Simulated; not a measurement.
What PBE and HSE06 cost for Hf7CuO15

The system is a supercell of composition Hf7CuO15. A run at the HSE06 level (23 atoms, 1×1×1 shifted k mesh) needed 67 s, on 8 threads of an Intel Xeon Platinum 8259CL (Cascade Lake), building on an earlier run. Every run below took under five minutes.

Cell: 23 atoms, edges of 7.192, 7.352 and 7.330 Å, angles of 58.7°, 60.8° and 60.5°, 11.91 Å³ per atom. Single points with forces, computed with an electronic-structure code. Settings: a 1×1×1 shifted k mesh; spin-polarised; total moment held. Each run used 8 threads of an Intel Xeon Platinum 8259CL (Cascade Lake).

Method  Basis                         Gap (eV)  Largest force (eV/Å)  Net moment (μB)  Wall time  Notes
PBE     PAW (an earlier set), 550 eV  1.03      0.012                 1.00             6.5 s
r²SCAN  PAW (an earlier set), 500 eV  1.60      0.176                 1.00             10 s
HSE06   PAW (an earlier set), 420 eV  3.87      0.279                 1.00             67 s       started from an earlier run; also populations, field gradients and analysis of states

No ratio to PBE is drawn for r²SCAN or HSE06, since the runs differ in settings.

The HSE06 run was launched with:
    dft run input.yaml --threads 8 --pin off --max-ram 18841MiB --backend cpu --events-out ev --progress --plain --runs-dir out

Times are wall-clock times, each measured once on a host shared with other jobs, which makes it rough. The program was a development build of December 2026, and later builds may differ in speed. With spin, its times can include a search for a lower state. Gaps lie between the cell's highest filled and lowest empty level on the k mesh. The 1×1×1 mesh is coarse, and a denser one would cost more. The results hold for the settings shown, and need not be converged.
